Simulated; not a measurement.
# Timings for SrMgS2: PBE, G₀W₀@PBE and more

The system is a crystal of composition SrMgS2. A run at the G₀W₀@PBE level (4 atoms, 4×4×4 k mesh) needed 4.4 min, on 2 threads of an Arm Neoverse N1. Every run below took under five minutes.

Cell: 4 atoms, space group P4/mmm, edges of 4.041, 4.041 and 5.702 Å, angles of 90°, 23.28 Å³ per atom. Single points, run with an electronic-structure code. Settings: no spin polarisation. Each run used 2 threads of an Arm Neoverse N1.

| Method | Basis | k mesh | Gap (eV) | Pressure (GPa) | Wall time | Notes |
| --- | --- | --- | --- | --- | --- | --- |
| PBE | PAW, 420 eV | 6×6×4 | 1.59 | 0.6 | 7.4 s | also forces, stress and bands on a path |
| r²SCAN | PAW, 500 eV | 6×6×4 | 2.30 | 0.0 | 10 s | also forces, stress and bands on a path |
| HSE06 | PAW, 420 eV | 4×4×4 | 2.55 | −0.3 | 95 s | also forces, stress, bands on a path and fields on a grid |
| PBE0 | PAW, 420 eV | 4×4×4 | 3.24 | −0.4 | 98 s | also forces, stress and bands on a path |
| G₀W₀@PBE | PAW, 420 eV | 4×4×4 | 2.75 | – | 4.4 min | 277 empty bands; screening to 120 eV; contour deformation |

No ratio to PBE is drawn for the higher levels, since the runs differ in settings. The 2.75 eV of G₀W₀@PBE is a quasiparticle gap; its starting point has 1.59 eV.

Starting cell: 4 atoms, space group P4/mmm, edges of 4.053, 4.053 and 5.720 Å, angles of 90°, 23.49 Å³ per atom. Relaxation of cell and atoms, run with an electronic-structure code. Further output: fields on a grid. Settings: plane waves to 500 eV with PAW; a 6×6×4 k mesh; no spin polarisation. r²SCAN took 32 s on 2 threads of an Arm Neoverse N1. Result: relaxed volume 23.28 Å³/atom, gap 2.30 eV.

The G₀W₀@PBE run was launched with `dft run input.yaml --threads 2 --pin off --max-ram 2211MiB --backend cpu --events-out ev --progress --plain --runs-dir out`.

Each time is the wall time of a single run on a host shared with other jobs, which makes it rough. The times of the program are those of a development build of December 2026. Gaps are read on the k mesh, which can miss the band edges. The results hold for the settings shown, and need not be converged.
